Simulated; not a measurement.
# Li32GeF31 at 2 levels of theory: results, times and hardware

The system is a supercell of composition Li32GeF31 with a charge of −1 per cell. A run at the HSE06 level (64 atoms, 1×1×1 shifted k mesh) needed 13 s, on one NVIDIA GB200 GPU and 8 threads of an Arm Neoverse V2.

Cell: 64 atoms, edges of 8.015 Å, angles of 90°, 8.05 Å³ per atom. Single points with forces, populations and analysis of states, run with an electronic-structure code. Settings: a 1×1×1 shifted k mesh; spin-polarised; symmetry off. Hardware for each run: one NVIDIA GB200 GPU and 8 threads of an Arm Neoverse V2.

| Method | Basis | Gap (eV) | Largest force (eV/Å) | Net moment (μB) | Wall time |
| --- | --- | --- | --- | --- | --- |
| r²SCAN | PAW, 500 eV | 1.21 | 0.074 | 2.00 | 3.5 s |
| HSE06 | PAW, 420 eV | 1.91 | 0.072 | 2.00 | 13 s |

No ratio is drawn from the two times, since the runs differ in settings.

The HSE06 run was launched with `dft run in.yaml --threads 8 --pin off --max-ram 118750MiB --runs-dir r --events-out ev --progress --plain --backend cuda --devices 0, --max-vram 170GiB`.

Each time is the wall time of a single run on a host shared with other jobs, which makes it rough. Other jobs may have used the GPU too. The times of the program are those of a development build of December 2026. With spin, its times can include a search for a lower state. Gaps lie between the cell's highest filled and lowest empty level on the k mesh. The 1×1×1 mesh is coarse, and a denser one would cost more. Results belong to these settings; their convergence is not shown here.
